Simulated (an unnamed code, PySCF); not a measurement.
Timings for CH3Cl3GeO: PBE, CCSD(T) and more

CH3Cl3GeO (SMILES C[O][Ge]([Cl])([Cl])[Cl]) has 9 atoms, and is taken here as neutral and with spin multiplicity 1. A run at the CCSD(T)/def2-TZVPP level (278 basis functions) needed 9.2 min in the unnamed code, on 4 threads of an Arm Neoverse V2.

Neighbour distances: Ge–Cl 2.11 to 2.13 Å, Ge–O 1.74 Å, C–O 1.42 Å, C–H 1.09 Å. Single points, run with the unnamed code. Each run used 4 threads of an Arm Neoverse V2.

Method     Basis                       Energy (hartree)  Correlation energy (hartree)  HOMO–LUMO gap (eV)  Dipole (D)  Wall time  Notes
BLYP-D4    def2-TZVPP (278 functions)  −3573.01204       –                             4.65                –           3.3 s
revPBE-D4  def2-TZVPP (278 functions)  −3572.55080       –                             4.75                –           3.3 s
B97M-V     def2-TZVPP (278 functions)  −3572.21594       –                             5.54                –           15 s
r²SCAN-D4  def2-TZVPP (278 functions)  −3572.82667       –                             5.31                1.68        8.0 s      also forces
HSE06-D4   def2-TZVPP (278 functions)  −3572.11942       –                             6.54                –           7.5 s
LC-ωPBE    def2-TZVPP (278 functions)  −3572.25969       –                             12.48               –           4.2 s
PBE0-D4    def2-TZVPP (278 functions)  −3572.14762       –                             7.32                –           7.0 s
B2PLYP     def2-TZVPP (278 functions)  −3572.14092       –                             –                   –           10 s       26 frozen orbitals
MP2        def2-QZVPP (503 functions)  −3570.24340       −1.56851                      –                   –           37 s       26 frozen orbitals
RPA@PBE    def2-TZVPP (278 functions)  −3570.42906       −1.93029                      –                   –           9.0 s      26 frozen orbitals
CCSD(T)    def2-TZVPP (278 functions)  −3569.91021       −1.32067                      –                   –           9.2 min    26 frozen orbitals

At the same numerical settings on the same kind of machine, B2PLYP/def2-TZVPP took about 3.1 times as long as BLYP-D4/def2-TZVPP, RPA@PBE/def2-TZVPP about 2.8 times and CCSD(T)/def2-TZVPP about 170 times. No ratio to BLYP-D4/def2-TZVPP is drawn for r²SCAN-D4/def2-TZVPP or MP2/def2-QZVPP, since the runs differ in settings.

Neighbour distances: Ge–Cl 2.11 to 2.13 Å, Ge–O 1.74 Å, C–O 1.42 Å, C–H 1.09 Å. Single points, run with PySCF 2.14.0. Settings: def2-TZVPP (278 functions); density fitting. Each one ran with 2 threads of an Intel Xeon Platinum 8488C (Sapphire Rapids).

Method     Energy (hartree)  HOMO–LUMO gap (eV)  Dipole (D)  Notes
PBE-D4     −3571.97874       4.69                1.62
r²SCAN-D4  −3572.82691       5.31                1.68
B3LYP-D4   −3573.08396       6.74                1.65
PBE-QIDH   −3571.50103       –                   –           31 frozen orbitals

The CCSD(T)/def2-TZVPP run was launched with:
    dft run in.yaml --threads 4 --pin off --events-out ev --progress --plain --max-ram 11315MiB

Each time is the wall time of a single run on a host shared with other jobs, which makes it rough. The unnamed code was a development build of December 2026, and later builds may differ in speed. Unless noted, its times include a search for a lower state from other starts. The results hold for the settings shown, and need not be converged.
